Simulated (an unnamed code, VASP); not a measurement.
# Pt2SiN4: PBEsol and r²SCAN

The system is a periodic cell of composition Pt2SiN4. A relaxation of cell and atoms at the r²SCAN+rVV10 level (7 atoms, 8×6×6 k mesh) took 70 s in the unnamed code, on 4 threads of an Arm Neoverse V1.

Starting cell: 7 atoms, space group P-1, edges of 3.062, 5.191 and 5.053 Å, angles of 97.8°, 93.9° and 106.4°, 10.83 Å³ per atom. Relaxation of cell and atoms, computed with the unnamed code. Settings: plane waves to 500 eV with PAW; an 8×6×6 k mesh; no spin polarisation. r²SCAN+rVV10 took 70 s on 4 threads of an Arm Neoverse V1. Result: relaxed volume 10.84 Å³/atom, no gap.

The cell is the same as at the start above. Single point with forces and stress, run with VASP 6.6.1. Settings: plane waves to 600 eV with PAW (N, Pt, Si); an 8×4×4 k mesh; no spin polarisation; PBEsol. Result: no gap, pressure 0.2 GPa, largest force 0.037 eV/Å.

The r²SCAN+rVV10 run was launched with `dft run input.yaml --threads 4 --pin off --max-ram 4608MiB --backend cpu --events-out ev --progress --plain --runs-dir out`.

Each time is the wall time of a single run on a shared host, where other jobs can slow it. The times of the unnamed code are those of a development build of December 2026. Results belong to these settings; their convergence is not shown here.
